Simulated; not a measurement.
# What r²SCAN and CCSD(T) cost for C4H9NS

C4H9NS (SMILES CCN=CCS) has 15 atoms, and is taken here as neutral and with spin multiplicity 1. A run at the CCSD(T)/def2-SVP level (133 basis functions) needed 29 s, on 4 threads of an Arm Neoverse N1. Every run below took under a minute.

Neighbour distances include: C–S 1.84 Å, C–N 1.27 to 1.45 Å, C–C 1.50 to 1.53 Å, S–H 1.35 Å. Single points, run with an electronic-structure code. Each run used 4 threads of an Arm Neoverse N1.

| Method | Basis | Energy (hartree) | Correlation energy (hartree) | Wall time | Notes |
| --- | --- | --- | --- | --- | --- |
| MP2 | def2-TZVPP (323 functions) | −609.82363 | −1.06075 | 12 s | 10 frozen orbitals |
| CCSD(T) | def2-SVP (133 functions) | −609.34609 | −0.95762 | 29 s | 10 frozen orbitals |

No cost ratio is given, since the runs differ in settings.

Another geometry was used too. Neighbour distances include: C–S 1.83 Å, C–N 1.25 to 1.44 Å, C–C 1.50 to 1.52 Å, S–H 1.33 Å. Single point, run with an electronic-structure code. Settings: def2-SVP (133 functions); no search from other starts. r²SCAN-D4 took 2.6 s on 4 threads of an Arm Neoverse N1. Result: energy −610.31677 hartree.

The CCSD(T)/def2-SVP run was launched with `dft run input.yaml --threads 4 --pin off --max-ram 7830MiB --events-out events.jsonl --progress --plain --runs-dir runs`.

Each time is the wall time of a single run on a host shared with other jobs, which makes it rough. The times of the program are those of a development build of December 2026. Unless noted, its times include a search for a lower state from other starts. The results hold for the settings shown, and need not be converged.
